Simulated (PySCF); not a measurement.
# How long does PBE0 take for C4H6F3P?

C4H6F3P (SMILES CC#CC.FP(F)F) has 14 atoms, and is taken here as neutral and with spin multiplicity 1. An NMR calculation at the PBE0/pcSseg-1 level (173 basis functions) took 27 s in PySCF, on 1 thread of an Arm Neoverse V1. Every run below took under a minute.

Neighbour distances: P–F 1.60 to 1.62 Å, C–C 1.20 to 1.45 Å, C–H 1.09 Å. No bond of normal length joins PF3 and C4H6, which come within 2.71 Å. NMR calculations, run with PySCF 2.14.0 (with in-house routines). Settings: density fitting. Each one ran with 1 thread of an Arm Neoverse V1.

| Method | Basis | Mean C shielding (ppm) | Mean H shielding (ppm) | HOMO–LUMO gap (eV) | Wall time | Notes |
| --- | --- | --- | --- | --- | --- | --- |
| KT2 | def2-SVP (146 functions) | 151.2 | 29.82 | 5.39 | 18 s | continuum solvent, cyclohexane |
| PBE0 | pcSseg-1 (173 functions) | 136.9 | 29.75 | 7.47 | 27 s | also field gradients |

No cost ratio is given, since the runs differ in settings.

Times are wall-clock times, each measured once on a host shared with other jobs, which makes it rough. Results belong to these settings; their convergence is not shown here.
